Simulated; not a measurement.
# What r²SCAN and CCSD(T) cost for C4H9GeN

C4H9GeN (SMILES C[C](C)([GeH3])C#N) has 15 atoms, and is taken here as neutral and with spin multiplicity 1. A run at the CCSD(T)/def2-SVP level (147 basis functions) took 65 s, on 2 threads of an Arm Neoverse V1. Every run below took under five minutes.

Neighbour distances include: Ge–C 2.00 Å, C–N 1.16 Å, C–C 1.46 to 1.53 Å, Ge–H 1.54 Å. Single points, run with an electronic-structure code. Each run used 2 threads of an Arm Neoverse V1.

| Method | Basis | Energy (hartree) | Correlation energy (hartree) | Wall time | Notes |
| --- | --- | --- | --- | --- | --- |
| MP2 | def2-TZVPP (329 functions) | −2287.72168 | −1.13038 | 17 s | 14 frozen orbitals |
| CCSD(T) | def2-SVP (147 functions) | −2287.12614 | −1.03426 | 65 s | 14 frozen orbitals |

No ratio is drawn from the two times, since the runs differ in settings.

Another geometry was used too. Neighbour distances include: Ge–C 2.01 Å, C–N 1.14 Å, C–C 1.44 to 1.53 Å, Ge–H 1.49 to 1.50 Å. Single point, run with an electronic-structure code. Settings: def2-SVP (147 functions); no search from other starts. r²SCAN-D4 took 3.9 s on 2 threads of an Arm Neoverse V1. Result: energy −2289.01707 hartree, HOMO–LUMO gap 6.99 eV.

The CCSD(T)/def2-SVP run was launched with `dft run input.yaml --threads 2 --pin off --max-ram 5220MiB --events-out events.jsonl --progress --plain --runs-dir runs`.

Each time is the wall time of a single run on a shared host, where other jobs can slow it. The program was a development build of December 2026, and later builds may differ in speed. Unless noted, its times include a search for a lower state from other starts. The results hold for the settings shown, and need not be converged.
